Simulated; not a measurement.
What PBE and RPA@PBE cost for C10H20CoN2O4

C10H20CoN2O4 has 37 atoms, and is taken here with a charge of +1 and with spin multiplicity 1. A run at the RPA@PBE/def2-SVP level (355 basis functions) needed 6.0 s, on one NVIDIA H100 GPU and 2 threads of an AMD EPYC 7R13 (Zen 3), building on an earlier run. Every run below took under a minute.

Neighbour distances include: Co–O 1.88 Å, Co–N 1.95 Å, C–O 1.28 Å, C–C 1.41 to 1.50 Å. Single points, run with an electronic-structure code. Settings: no search from other starts. Each run used one NVIDIA H100 GPU and 2 threads of an AMD EPYC 7R13 (Zen 3).

Method     Basis                      Energy (hartree)  Correlation energy (hartree)  HOMO–LUMO gap (eV)  Wall time  Notes
PBE-D4     def2-SVP (355 functions)   −2184.34639       –                             2.04                3.7 s      started from an earlier run
r²SCAN-D4  def2-TZVP (661 functions)  −2186.16008       –                             2.65                5.0 s      density fitting; started from an earlier run
HF         6-31G (211 functions)      −2179.47113       –                             11.68               2.6 s
B3LYP-D4   6-31G (211 functions)      −2185.96011       –                             4.56                4.5 s
PBE0-D4    def2-SVP (355 functions)   −2184.36396       –                             4.93                3.6 s      started from an earlier run
ωB97M-V    def2-TZVP (661 functions)  −2186.16733       –                             9.36                13 s       density fitting; started from an earlier run; also forces
MP2        def2-SVP (355 functions)   −2181.99958       −2.81968                      –                   5.5 s      21 frozen orbitals; started from an earlier run
RPA@PBE    def2-SVP (355 functions)   −2183.43994       −4.57447                      –                   6.0 s      21 frozen orbitals; started from an earlier run

No ratio to PBE-D4/def2-SVP is drawn for the higher levels, because of different settings or a start from an earlier run.

The RPA@PBE/def2-SVP run was launched with:
    dft run in.yaml --threads 2 --pin off --events-out ev --progress --plain --max-ram 22528MiB --backend cuda --devices 0, --max-vram 18GiB

Each time is the wall time of a single run on a host shared with other jobs, which makes it rough. Other jobs may have used the GPU too. The program was a development build of December 2026, and later builds may differ in speed. Results belong to these settings; their convergence is not shown here.
